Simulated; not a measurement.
# The cost of calculations on CH4BeOS

CH4BeOS (SMILES C[O+]1[BeH-][S]1) has 8 atoms, and is taken here as neutral and with spin multiplicity 1. A run at the r²SCAN-D4/def2-SVP level (75 basis functions) needed 2.1 s, on 1 thread of an Arm Neoverse V1. Every run below took under ten seconds.

Neighbour distances include: S–O 1.76 Å, Be–S 1.93 Å, C–O 1.40 Å, Be–O 1.62 Å. Single points, computed with an electronic-structure code. Hardware for each run: 1 thread of an Arm Neoverse V1.
- r²SCAN-D4 (def2-SVP, 75 functions; no search from other starts): 2.1 s; energy −528.32322 hartree
- HF (STO-3G, 28 functions): 0.14 s; energy −521.23248 hartree

No cost ratio is given, since the runs differ in settings.

The r²SCAN-D4/def2-SVP run was launched with `dft run input.yaml --threads 1 --pin off --max-ram 2610MiB --events-out events.jsonl --progress --plain --runs-dir runs`.

Times are wall-clock times, each measured once on a shared host, where other jobs can slow it. The program was a development build of December 2026, and later builds may differ in speed. Unless noted, its times include a search for a lower state from other starts. Results belong to these settings; their convergence is not shown here.
